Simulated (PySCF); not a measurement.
Timings for C4H6N2: PBE, B2PLYP and more

C4H6N2 (SMILES Cc1ncc[nH]1) has 12 atoms, and is taken here as neutral and with spin multiplicity 3, which need not be its ground state. A run at the B2PLYP/def2-SVP level (114 basis functions) took 2.0 min in PySCF, on 1 thread of an Arm Neoverse V2. Every run below took under five minutes.

Neighbour distances: C–N 1.31 to 1.37 Å, C–C 1.36 to 1.48 Å, N–H 1.01 Å, C–H 1.07 to 1.09 Å. Single points, computed with PySCF 2.14.0. Settings: unrestricted.

Method  Basis                     Energy (hartree)  Dipole (D)  Wall time  Hardware                   Notes
PBE     def2-SVP (114 functions)  −264.84961        2.78        94 s       1 thread, Arm Neoverse V2
revPBE  def2-SVP (114 functions)  −265.10712        2.76        96 s       1 thread, Arm Neoverse V2
M06-L   def2-SVP (114 functions)  −265.14189        2.84        4.0 min    1 thread, Arm Neoverse V2
r²SCAN  def2-SVP (114 functions)  −265.02863        2.83        3.8 min    1 thread, Arm Neoverse V2
HF      3-21G (66 functions)      −262.23244        2.85        1.7 s      1 thread, Arm Neoverse V1
B3LYP   def2-SVP (114 functions)  −265.17781        2.81        98 s       1 thread, Arm Neoverse V2
M06-2X  def2-SVP (114 functions)  −265.04586        2.85        4.5 min    1 thread, Arm Neoverse V2
PBE0    def2-SVP (114 functions)  −264.87504        2.85        1.7 min    1 thread, Arm Neoverse V2
B2PLYP  def2-SVP (114 functions)  −264.88511        –           2.0 min    1 thread, Arm Neoverse V2  6 frozen orbitals

With matching settings and hardware, r²SCAN/def2-SVP took about 2.4 times as long as PBE/def2-SVP, PBE0/def2-SVP about 1.1 times and B2PLYP/def2-SVP about 1.2 times. ⟨S²⟩ of the unrestricted determinant reaches 2.21, against 2.00 for a pure spin state.

The B2PLYP/def2-SVP run was launched with:
    OMP_NUM_THREADS=1 python run.py

Times are wall-clock times, each measured once on a host shared with other jobs, which makes it rough. The results hold for the settings shown, and need not be converged.
